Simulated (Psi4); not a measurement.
# Timings for CHBClN: HF, MP3 and more

CHBClN (SMILES N#CBCl) has 5 atoms, and is taken here as neutral and with spin multiplicity 3, which need not be its ground state. A run at the MP3/6-311+G** level (102 basis functions) finished in 40 s in Psi4, on 1 thread of an AMD EPYC 7R43 (Zen 3). Every run below took under five minutes.

Neighbour distances: B–Cl 1.72 Å, C–N 1.15 Å, B–C 1.53 Å, B–H 1.19 Å. Single points, computed with Psi4 1.11. Settings: unrestricted.

| Method | Basis | Energy (hartree) | Correlation energy (hartree) | Dipole (D) | Wall time | Hardware | Notes |
| --- | --- | --- | --- | --- | --- | --- | --- |
| HF | 3-21G (42 functions) | −574.06187 | – | 5.84 | 1.2 s | 1 thread, Intel Xeon 6975P-C (Granite Rapids) |  |
| HSE06 | 6-311+G** (102 functions) | −578.12998 | – | 3.57 | 48 s | 1 thread, Intel Xeon 6975P-C (Granite Rapids) | also forces |
| M06-2X | 6-311+G** (102 functions) | −578.32689 | – | 4.70 | 2.1 min | 1 thread, AMD EPYC 7R43 (Zen 3) |  |
| ωB97X-V | 6-311+G** (102 functions) | −578.27730 | – | 5.11 | 3.1 min | 1 thread, AMD EPYC 7R43 (Zen 3) |  |
| DSD-PBEP86 | 6-311+G** (102 functions) | −577.79889 | – | – | 42 s | 1 thread, AMD EPYC 7R43 (Zen 3) | 8 frozen orbitals; density fitting for correlation |
| MP3 | 6-311+G** (102 functions) | −577.48432 | −0.51352 | – | 40 s | 1 thread, AMD EPYC 7R43 (Zen 3) | 8 frozen orbitals |

No ratio to HF/3-21G is drawn for the higher levels, since the runs differ in hardware or settings.

The MP3/6-311+G** run was launched with `psi4 input.inp input.out -n 1`.

Times are wall-clock times, each measured once on a host shared with other jobs, which makes it rough. The results hold for the settings shown, and need not be converged.
